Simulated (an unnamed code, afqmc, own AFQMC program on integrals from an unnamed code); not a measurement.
# The cost of calculations on LiBe

LiBe has 2 atoms, and is taken here with a charge of −1 and with spin multiplicity 1. A run at the full CI/aug-cc-pVTZ level (92 basis functions) needed 3.3 min in the unnamed code, on 1 thread of an Arm Neoverse N1.

No bond of normal length joins Li and Be, which come within 2.94 Å. The geometry need not be a minimum. Single points, run with the unnamed code.

| Method | Basis | Energy (hartree) | Correlation energy (hartree) | Wall time | Hardware | Notes |
| --- | --- | --- | --- | --- | --- | --- |
| PBE | aug-cc-pVTZ (92 functions) | −22.13204 | – | 27 s | 1 thread, Arm Neoverse N1 | unrestricted |
| r²SCAN | aug-cc-pVTZ (92 functions) | −22.16975 | – | 52 s | 1 thread, Arm Neoverse N1 | unrestricted |
| HF | aug-cc-pVTZ (92 functions) | −22.01935 | – | 2.2 s | 1 thread, Arm Neoverse N1 | unrestricted |
| B3LYP | aug-cc-pVTZ (92 functions) | −22.20214 | – | 33 s | 1 thread, Arm Neoverse N1 | unrestricted |
| PBE0 | aug-cc-pVTZ (92 functions) | −22.14208 | – | 22 s | 1 thread, Arm Neoverse N1 | unrestricted |
| ωB97M-V | aug-cc-pVTZ (92 functions) | −22.16217 | – | 28 s | 1 thread, Arm Neoverse N1 | unrestricted |
| B2PLYP | aug-cc-pVTZ (92 functions) | −22.14824 | – | 26 s | 1 thread, Arm Neoverse N1 | 2 frozen orbitals; unrestricted |
| MP2 | 6-31G (18 functions) | −22.01804 | −0.04580 | 0.12 s | 1 thread, Arm Neoverse N1 | no frozen orbitals; no search from other starts |
| RPA@PBE | aug-cc-pVTZ (92 functions) | −22.14716 | −0.14260 | 41 s | 1 thread, Arm Neoverse N1 | 2 frozen orbitals; unrestricted |
| MRCISD+Q(8,4) | 6-31G (18 functions) | −22.06275 | – | 0.24 s | 1 thread, Arm Neoverse V2 |  |
| CCSD(T) | aug-cc-pVTZ (92 functions) | −22.08569 | −0.08671 | 3.0 s | 1 thread, Arm Neoverse N1 | 2 frozen orbitals |
| CCSDT(Q) | aug-cc-pVTZ (92 functions) | −22.08707 | −0.08808 | 39 s | 1 thread, Arm Neoverse N1 | 2 frozen orbitals |
| CCSDTQ | STO-3G (10 functions) | −21.66143 | −0.08936 | 0.54 s | 1 thread, Arm Neoverse N1 | 2 frozen orbitals |
| full CI | aug-cc-pVTZ (92 functions) | −22.08712 | – | 3.3 min | 1 thread, Arm Neoverse N1 | 2 frozen orbitals |

With matching settings and hardware, CCSDT(Q)/aug-cc-pVTZ took about 13 times as long as CCSD(T)/aug-cc-pVTZ, and full CI/aug-cc-pVTZ about 66 times. No ratio to CCSD(T)/aug-cc-pVTZ is drawn for CCSDTQ/STO-3G, since the runs differ in settings. The highest filled level lies above zero in at least one run, where the extra charge is then held only by the finite basis. ⟨S²⟩ of the unrestricted determinant reaches 0.92, against 0.00 for a pure spin state. CCSDT(Q)/aug-cc-pVTZ lies 1.38 millihartree below CCSD(T)/aug-cc-pVTZ. The T1 diagnostic reaches 0.073, so coupled cluster is less dependable here than usual.

The geometry is the same as above. Single point, run with afqmc (an in-house AFQMC program). Settings: aug-cc-pVDZ (46 functions); 4 correlated electrons; integrals made beforehand. AFQMC/CISD (phaseless, with the CISD trial state; statistical error 0.32 millihartree) result: energy −22.08123 hartree.

The full CI/aug-cc-pVTZ run was launched with `dft run in.yaml --threads 1 --pin off --events-out ev --progress --plain --max-ram 2393MiB`.

Each time is the wall time of a single run on a shared host, where other jobs can slow it. The unnamed code was a development build of December 2026, and later builds may differ in speed. Unless noted, its times include a search for a lower state from other starts. Results belong to these settings; their convergence is not shown here.
